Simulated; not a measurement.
# How long does PBE0 take for In3H3O6?

In3H3O6 has 12 atoms, and is taken here with a charge of −1 and with spin multiplicity 2. A run at the PBE0-D4/def2-SVP level (177 basis functions) finished in 14 s, on 4 threads of an Arm Neoverse V1. Every run below took under a minute.

Neighbour distances: In–In 3.38 to 3.48 Å, In–O 2.05 to 2.37 Å, O–O 1.48 to 1.55 Å, O–H 0.97 to 1.01 Å. Single points, computed with an electronic-structure code. Settings: no search from other starts; core potential. Each run used 4 threads of an Arm Neoverse V1.
- PBE-D4 (def2-SVP, 177 functions; unrestricted; started from an earlier run): 6.5 s; energy −1022.79040 hartree
- B97 (def2-mTZVPP, 267 functions; restricted open-shell): 41 s; energy −1023.66329 hartree
- PBE0-D4 (def2-SVP, 177 functions; unrestricted): 14 s; energy −1022.73283 hartree

No ratio to PBE-D4/def2-SVP is drawn for B97/def2-mTZVPP or PBE0-D4/def2-SVP, since the runs differ in settings. The highest filled level lies above zero in at least one run, where the extra charge is then held only by the finite basis.

The PBE0-D4/def2-SVP run was launched with `dft run in.yaml --threads 4 --pin off --events-out ev --progress --plain --max-ram 4787MiB`.

Times are wall-clock times, each measured once on a shared host, where other jobs can slow it. The times of the program are those of a development build of December 2026. The results hold for the settings shown, and need not be converged.
